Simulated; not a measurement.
# The cost of calculations on C16H10

C16H10 has 26 atoms, and is taken here with a charge of +2 and with spin multiplicity 3, which need not be its ground state. A run at the B3LYP/def2-TZVP level (556 basis functions) took 2.8 min, on 4 threads of an Arm Neoverse V2. Every run below took under five minutes.

Neighbour distances: C–C 1.38 to 1.45 Å, C–H 1.09 Å. Single points, computed with an electronic-structure code. Settings: def2-TZVP (556 functions); unrestricted. Hardware for each run: 4 threads of an Arm Neoverse V2.
- LDA: 45 s; energy −609.63139 hartree
- PBE: 73 s; energy −614.48524 hartree
- r²SCAN: 2.6 min; energy −614.92367 hartree
- B3LYP: 2.8 min; energy −615.27215 hartree
- PBE0: 2.9 min; energy −614.52907 hartree

No ratio to PBE is drawn for r²SCAN, B3LYP or PBE0, because of searches for a lower state.

The B3LYP run was launched with `dft run input.yaml --threads 4 --pin off --max-ram 10240MiB --backend cpu --events-out ev --progress --plain --runs-dir out`.

Times are wall-clock times, each measured once on a shared host, where other jobs can slow it. The times of the program are those of a development build of December 2026. Unless noted, its times include a search for a lower state from other starts. The results hold for the settings shown, and need not be converged.
